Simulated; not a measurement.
Timings for W2: PBE, CCSD(T) and more

W2 has 2 atoms, and is taken here with a charge of +1 and with spin multiplicity 8, which need not be its ground state. A run at the CCSD(T)/def2-QZVPP level (162 basis functions) needed 27 s, on one NVIDIA H100 GPU and 2 threads of an AMD EPYC 7R13 (Zen 3).

Neighbour distances: W–W 2.28 Å. Single points, run with an electronic-structure code. Settings: core potential.

Method    Basis                       Energy (hartree)  Correlation energy (hartree)  Wall time  Hardware                                            Notes
BLYP      def2-QZVPP (162 functions)  −133.66523        –                             5.5 s      1 × NVIDIA H100 + 2 threads, AMD EPYC 7R13 (Zen 3)  unrestricted
PBE       def2-QZVPP (162 functions)  −133.77255        –                             4.3 s      1 × NVIDIA H100 + 2 threads, AMD EPYC 7R13 (Zen 3)  unrestricted
B97M-V    def2-QZVPP (162 functions)  −133.67368        –                             15 s       1 × NVIDIA H100 + 2 threads, AMD EPYC 7R13 (Zen 3)  unrestricted
r²SCAN    def2-QZVPP (162 functions)  −133.77127        –                             4.2 s      1 × NVIDIA H100 + 2 threads, AMD EPYC 7R13 (Zen 3)  unrestricted
HF        def2-QZVPP (162 functions)  −132.40385        –                             63 s       1 thread, AMD EPYC 7R13 (Zen 3)                     unrestricted
B3LYP     def2-QZVPP (162 functions)  −133.72549        –                             2.3 s      1 × NVIDIA H100 + 2 threads, AMD EPYC 7R13 (Zen 3)  unrestricted
PBE0      def2-QZVPP (162 functions)  −133.67223        –                             2.4 s      1 × NVIDIA H100 + 2 threads, AMD EPYC 7R13 (Zen 3)  unrestricted
ωB97M-V   def2-QZVPP (162 functions)  −133.48281        –                             8.0 s      1 × NVIDIA H100 + 2 threads, AMD EPYC 7R13 (Zen 3)  unrestricted
B2PLYP    def2-QZVPP (162 functions)  −133.30166        –                             3.8 s      1 × NVIDIA H100 + 2 threads, AMD EPYC 7R13 (Zen 3)  8 frozen orbitals; unrestricted
RPA@PBE   def2-SVP (64 functions)     −132.72085        −0.38162                      13 s       1 thread, AMD EPYC 7R13 (Zen 3)                     8 frozen orbitals; unrestricted
CCSD(T)   def2-QZVPP (162 functions)  −132.70654        −0.30269                      27 s       1 × NVIDIA H100 + 2 threads, AMD EPYC 7R13 (Zen 3)  8 frozen orbitals; unrestricted
CCSDT(Q)  def2-SVP (64 functions)     −132.61371        −0.25882                      12 s       1 × NVIDIA H100 + 2 threads, AMD EPYC 7R13 (Zen 3)  8 frozen orbitals; restricted open-shell

No ratio to PBE/def2-QZVPP is drawn for the higher levels, because of different hardware or settings or searches for a lower state. ⟨S²⟩ of the unrestricted determinant reaches 16.30, against 15.75 for a pure spin state. The T1 diagnostic reaches 0.094, so coupled cluster is less dependable here than usual.

The CCSD(T)/def2-QZVPP run was launched with:
    dft run in.yaml --threads 2 --pin off --events-out ev --progress --plain --max-ram 16896MiB --backend cuda --devices 0, --max-vram 18GiB

Times are wall-clock times, each measured once on a shared host, where other jobs can slow it. Other jobs may have used the GPU too. The program was a development build of December 2026, and later builds may differ in speed. Unless noted, its times include a search for a lower state from other starts. The results hold for the settings shown, and need not be converged.
